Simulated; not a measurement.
# C2Cl2F6Ge at 11 levels of theory: results, times and hardware

C2Cl2F6Ge (SMILES F[C](F)(F)[Ge]([Cl])([Cl])[C](F)(F)F) has 11 atoms, and is taken here as neutral and with spin multiplicity 1. A run at the CCSD(T)/def2-TZVPP level (380 basis functions) took 20 s, on one NVIDIA H100 GPU and 4 threads of an AMD EPYC 7R13 (Zen 3).

Neighbour distances: Ge–Cl 2.12 Å, Ge–C 2.01 Å, C–F 1.33 to 1.34 Å. Single points, computed with an electronic-structure code. Each one ran with one NVIDIA H100 GPU and 4 threads of an AMD EPYC 7R13 (Zen 3).

| Method | Basis | Energy (hartree) | Correlation energy (hartree) | HOMO–LUMO gap (eV) | Dipole (D) | Wall time | Notes |
| --- | --- | --- | --- | --- | --- | --- | --- |
| LDA | def2-TZVPP (380 functions) | −3662.53885 | – | 5.49 | – | 2.1 s |  |
| revPBE-D4 | def2-TZVPP (380 functions) | −3672.57451 | – | 5.66 | – | 1.9 s |  |
| B97M-V | def2-TZVPP (380 functions) | −3672.25747 | – | 6.43 | – | 2.5 s |  |
| r²SCAN-D4 | def2-TZVPP (380 functions) | −3672.75856 | – | 6.21 | 0.25 | 2.4 s | also forces |
| HSE06-D4 | def2-TZVPP (380 functions) | −3671.85556 | – | 7.29 | – | 2.1 s |  |
| PBE0-D4 | def2-TZVPP (380 functions) | −3671.89736 | – | 8.06 | – | 2.2 s |  |
| r²SCANh-D4 | def2-TZVPP (380 functions) | −3672.70865 | – | 7.10 | – | 2.6 s |  |
| PBE-QIDH | def2-TZVPP (380 functions) | −3671.30719 | – | – | – | 2.7 s | 27 frozen orbitals |
| MP2 | def2-QZVPP (685 functions) | −3670.12160 | −2.87963 | – | – | 9.1 s | 27 frozen orbitals |
| RPA@PBE | def2-TZVPP (380 functions) | −3670.61965 | −3.63762 | – | – | 4.2 s | 27 frozen orbitals |
| CCSD(T) | def2-TZVPP (380 functions) | −3669.67396 | −2.52697 | – | – | 20 s | 27 frozen orbitals |

No ratio to LDA/def2-TZVPP is drawn for the higher levels, because of different settings or a GPU on a shared host.

The CCSD(T)/def2-TZVPP run was launched with `dft run in.yaml --threads 4 --pin off --events-out ev --progress --plain --max-ram 46080MiB --backend cuda --devices 0, --max-vram 37GiB`.

Times are wall-clock times, each measured once on a shared host, where other jobs can slow it. Other jobs may have used the GPU too. The program was a development build of December 2026, and later builds may differ in speed. Unless noted, its times include a search for a lower state from other starts. Results belong to these settings; their convergence is not shown here.
